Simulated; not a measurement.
# CH5NO at 2 levels of theory: results, times and hardware

CH5NO (SMILES C[NH2+][O-]) has 8 atoms, and is taken here as neutral and with spin multiplicity 1. A run at the r²SCAN-D4/def2-SVP level (67 basis functions) finished in 2.3 s, on 2 threads of an Intel Xeon at 2.5 GHz (Skylake/Cascade Lake). Every run below took under ten seconds.

Neighbour distances: N–O 1.33 Å, C–N 1.49 Å, N–H 1.05 Å, C–H 1.09 Å. Single points, computed with an electronic-structure code. Each run used 2 threads of an Intel Xeon at 2.5 GHz (Skylake/Cascade Lake).

| Method | Basis | Energy (hartree) | Wall time | Notes |
| --- | --- | --- | --- | --- |
| r²SCAN-D4 | def2-SVP (67 functions) | −170.75614 | 2.3 s | no search from other starts |
| HF | STO-3G (20 functions) | −167.72462 | 0.49 s |  |

No cost ratio is given, since the runs differ in settings.

The r²SCAN-D4/def2-SVP run was launched with `dft run input.yaml --threads 2 --pin off --max-ram 4350MiB --events-out events.jsonl --progress --plain --runs-dir runs`.

Times are wall-clock times, each measured once on a shared host, where other jobs can slow it. The times of the program are those of a development build of December 2026. Unless noted, its times include a search for a lower state from other starts. The results hold for the settings shown, and need not be converged.
